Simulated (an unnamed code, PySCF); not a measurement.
# The cost of calculations on C5H4F2N2

C5H4F2N2 (SMILES FC(F)c1ncccn1) has 13 atoms, and is taken here as neutral and with spin multiplicity 1. A run at the CCSD(T)/def2-SVP level (146 basis functions) took 58 s in the unnamed code, on 4 threads of an Arm Neoverse V1.

Neighbour distances: C–F 1.36 Å, C–N 1.34 Å, C–C 1.40 to 1.52 Å, C–H 1.10 to 1.11 Å. Single points, run with the unnamed code. Each run used 4 threads of an Arm Neoverse V1.

| Method | Basis | Energy (hartree) | Correlation energy (hartree) | Wall time | Notes |
| --- | --- | --- | --- | --- | --- |
| MP2 | def2-TZVPP (335 functions) | −501.29552 | −1.66395 | 14 s | 9 frozen orbitals |
| CCSD(T) | def2-SVP (146 functions) | −500.45386 | −1.40984 | 58 s | 9 frozen orbitals |

No ratio is drawn from the two times, since the runs differ in settings.

Another geometry was used too. Neighbour distances: C–F 1.35 Å, C–N 1.32 Å, C–C 1.39 to 1.51 Å, C–H 1.08 to 1.10 Å. TDDFT calculation with polarisability, run with PySCF 2.14.0 (with in-house routines). Settings: def2-SVPD (218 functions); density fitting; continuum solvent, chloroform; WP04 (1 singlet and 2 triplets). Result: lowest singlet excitation 4.41 eV, HOMO–LUMO gap 5.23 eV.

Neighbour distances: C–F 1.35 Å, C–N 1.32 Å, C–C 1.39 to 1.51 Å, C–H 1.08 to 1.10 Å. Single point, computed with the unnamed code. Settings: def2-SVP (146 functions); no search from other starts. r²SCAN-D4 took 2.4 s on 4 threads of an Arm Neoverse V1. Result: energy −501.48476 hartree.

The CCSD(T)/def2-SVP run was launched with `dft run input.yaml --threads 4 --pin off --max-ram 7830MiB --events-out events.jsonl --progress --plain --runs-dir runs`.

Times are wall-clock times, each measured once on a shared host, where other jobs can slow it. The unnamed code was a development build of December 2026, and later builds may differ in speed. Unless noted, its times include a search for a lower state from other starts. The results hold for the settings shown, and need not be converged.
